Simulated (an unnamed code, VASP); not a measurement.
# Ba2Sn at 8 levels of theory: results, times and hardware

The system is a crystal of composition Ba2Sn. A run at the G₀W₀@PBE level (3 atoms, 4×4×4 k mesh) needed 58 s in the unnamed code, on one NVIDIA H100 GPU and 2 threads of an AMD EPYC 7R13 (Zen 3).

Cell: 3 atoms, space group Fm-3m, edges of 5.961 Å, angles of 60°, 49.91 Å³ per atom. Single points, run with the unnamed code. Settings: a 4×4×4 k mesh; no spin polarisation.

| Method | Basis | Gap (eV) | Pressure (GPa) | Wall time | Hardware | Notes |
| --- | --- | --- | --- | --- | --- | --- |
| PBE | PAW, 420 eV | 0.16 | 0.0 | 1.4 s | 2 threads, Arm Neoverse V1 | also forces and stress |
| r²SCAN | PAW, 500 eV | 0.33 | 0.0 | 3.7 s | 2 threads, Arm Neoverse V1 | also forces and stress |
| HSE06 | PAW, 420 eV | 0.53 | 0.1 | 36 s | 4 threads, AMD EPYC 9R45 (Zen 5) | also forces, stress, bands on a path and fields on a grid |
| PBE0 | PAW, 420 eV | 1.13 | 0.0 | 59 s | 2 threads, Intel Xeon 6975P-C (Granite Rapids) | also forces, stress and bands on a path |
| G₀W₀@HSE06 | PAW, 420 eV | 0.75 | – | 57 s | 1 × NVIDIA H100 + 2 threads, AMD EPYC 7R13 (Zen 3) | 821 empty bands; screening to 180 eV; contour deformation |
| G₀W₀@PBE | PAW, 420 eV | 0.51 | – | 58 s | 1 × NVIDIA H100 + 2 threads, AMD EPYC 7R13 (Zen 3) | 1593 empty bands; screening to 260 eV; contour deformation |
| G₀W₀@PBE0 | PAW, 420 eV | 0.96 | – | 69 s | 1 × NVIDIA H100 + 2 threads, AMD EPYC 7R13 (Zen 3) | 821 empty bands; screening to 180 eV; contour deformation |

No ratio to PBE is drawn for the higher levels, since the runs differ in hardware or settings. The gap is 0.37 eV wider with HSE06 than with PBE. The 0.75 eV of G₀W₀@HSE06 is a quasiparticle gap; its starting point has 0.53 eV.

The starting cell is the same as above. Relaxations of cell and atoms, run with the unnamed code. Settings: plane waves to 420 eV with PAW; no spin polarisation. Each one ran with 2 threads of an Intel Xeon 6975P-C (Granite Rapids).

| Method | k mesh | Relaxed volume (Å³/atom) | Gap (eV) | Wall time | Notes |
| --- | --- | --- | --- | --- | --- |
| LDA | 6×6×6 | 45.01 | 0.03 | 4.6 s | also fields on a grid |
| HSE06 | 4×4×4 | 50.01 | 0.53 | 79 s |  |

No cost ratio is given, since the runs differ in settings.

The cell is the same as at the start above. Single points, computed with VASP 6.6.1. Settings: a 4×4×4 k mesh; no spin polarisation.

| Method | Basis | Gap (eV) | Pressure (GPa) | Hardware | Notes |
| --- | --- | --- | --- | --- | --- |
| PBE | PAW (Ba_sv, Sn_d), 500 eV | – | 0.2 | 1 MPI rank, AMD EPYC 7R13 (Zen 3) |  |
| r²SCAN | PAW (Ba_sv, Sn_d), 550 eV | 0.32 | 0.2 | 1 MPI rank, AMD EPYC 7R13 (Zen 3) | also fields on a grid |
| HSE06 | PAW (Ba_sv, Sn_d), 400 eV | 0.51 | 0.2 | 1 MPI rank, Intel Xeon Platinum 8259CL (Cascade Lake) |  |

Each step of the HSE06 (VASP) run was launched with `mpirun -np 1 vasp_std > vasp.out`.

Each time is the wall time of a single run on a shared host, where other jobs can slow it. Other jobs may have used the GPU too. The times of the unnamed code are those of a development build of December 2026. Gaps are read on the k mesh, which can miss the band edges. Results belong to these settings; their convergence is not shown here.
